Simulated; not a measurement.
# What PBE and MP2 cost for C8H13Cl3SiTi

C8H13Cl3SiTi has 26 atoms, and is taken here as neutral and with spin multiplicity 1. A run at the MP2/def2-SVP level (280 basis functions) took 19 s, on 4 threads of an Arm Neoverse V2, building on an earlier run. Every run below took under five minutes.

Neighbour distances include: Ti–Cl 2.21 to 2.22 Å, Ti–C 2.32 to 2.35 Å, Si–C 1.87 to 1.90 Å, C–C 1.41 to 1.43 Å. Single points, computed with an electronic-structure code. Settings: no search from other starts. Each one ran with 4 threads of an Arm Neoverse V2.

| Method | Basis | Energy (hartree) | Correlation energy (hartree) | HOMO–LUMO gap (eV) | Dipole (D) | Wall time | Notes |
| --- | --- | --- | --- | --- | --- | --- | --- |
| PBE-D4 | def2-SVP (280 functions) | −2830.35032 | – | 2.84 | – | 11 s | started from an earlier run |
| r²SCAN-D4 | def2-TZVP (519 functions) | −2832.38648 | – | 3.12 | 4.37 | 49 s | started from an earlier run; also forces |
| HF | 6-31G (177 functions) | −2826.24077 | – | 11.09 | – | 6.5 s |  |
| B3LYP-D4 | 6-31G (177 functions) | −2832.37208 | – | 4.34 | – | 10 s |  |
| PBE0-D4 | def2-SVP (280 functions) | −2830.54655 | – | 4.80 | – | 17 s | started from an earlier run |
| B2GP-PLYP | 6-31G* (244 functions) | −2830.87781 | – | – | – | 72 s | 33 frozen orbitals; also forces |
| MP2 | def2-SVP (280 functions) | −2827.67892 | −1.95525 | – | – | 19 s | 33 frozen orbitals; started from an earlier run |

With matching settings and hardware, B3LYP-D4/6-31G took about 1.5 times as long as HF/6-31G. No ratio to HF/6-31G is drawn for PBE0-D4/def2-SVP, B2GP-PLYP/6-31G* or MP2/def2-SVP, since the runs differ in settings.

The MP2/def2-SVP run was launched with `dft run in.yaml --threads 4 --pin off --events-out ev --progress --plain --max-ram 6963MiB`.

Each time is the wall time of a single run on a host shared with other jobs, which makes it rough. The program was a development build of December 2026, and later builds may differ in speed. The results hold for the settings shown, and need not be converged.
